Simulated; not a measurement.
# What LDA and CCSD(T) cost for CH4BNSe

CH4BNSe (SMILES C=NB[SeH]) has 8 atoms, and is taken here as neutral and with spin multiplicity 1. A run at the CCSD(T)/def2-TZVPP level (197 basis functions) took 2.4 min, on 2 threads of an Arm Neoverse V1.

Neighbour distances include: B–Se 1.96 Å, C–N 1.24 Å, B–N 1.35 Å, Se–H 1.47 Å. Single points, run with an electronic-structure code. Each one ran with 2 threads of an Arm Neoverse V1.

| Method | Basis | Energy (hartree) | Correlation energy (hartree) | HOMO–LUMO gap (eV) | Dipole (D) | Wall time | Notes |
| --- | --- | --- | --- | --- | --- | --- | --- |
| LDA | def2-TZVPP (197 functions) | −2517.20912 | – | 3.11 | – | 2.9 s |  |
| revPBE-D4 | def2-TZVPP (197 functions) | −2521.52173 | – | 3.24 | – | 2.7 s |  |
| B97M-V | def2-TZVPP (197 functions) | −2521.29932 | – | 3.82 | – | 13 s |  |
| r²SCAN-D4 | def2-TZVPP (197 functions) | −2521.65258 | – | 3.66 | 2.08 | 6.5 s | also forces |
| HSE06-D4 | def2-TZVPP (197 functions) | −2521.30156 | – | 4.59 | – | 5.5 s |  |
| PBE0-D4 | def2-TZVPP (197 functions) | −2521.30565 | – | 5.37 | – | 5.5 s |  |
| r²SCAN0-D4 | def2-TZVPP (197 functions) | −2521.62949 | – | 5.67 | – | 8.0 s |  |
| PBE-QIDH | def2-TZVPP (197 functions) | −2520.96116 | – | – | – | 7.5 s | 12 frozen orbitals |
| MP2 | def2-QZVPP (380 functions) | −2520.36207 | −1.06696 | – | – | 35 s | 12 frozen orbitals |
| RPA@PBE | def2-TZVPP (197 functions) | −2520.36735 | −1.17682 | – | – | 9.0 s | 12 frozen orbitals |
| CCSD(T) | def2-TZVPP (197 functions) | −2520.03574 | −0.79338 | – | – | 2.4 min | 12 frozen orbitals |

At the same numerical settings on the same kind of machine, PBE-QIDH/def2-TZVPP took about 2.6 times as long as LDA/def2-TZVPP, RPA@PBE/def2-TZVPP about 3.2 times and CCSD(T)/def2-TZVPP about 51 times. No ratio to LDA/def2-TZVPP is drawn for r²SCAN-D4/def2-TZVPP or MP2/def2-QZVPP, since the runs differ in settings.

The CCSD(T)/def2-TZVPP run was launched with `dft run in.yaml --threads 2 --pin off --events-out ev --progress --plain --max-ram 4352MiB`.

Each time is the wall time of a single run on a shared host, where other jobs can slow it. The program was a development build of December 2026, and later builds may differ in speed. Unless noted, its times include a search for a lower state from other starts. The results hold for the settings shown, and need not be converged.
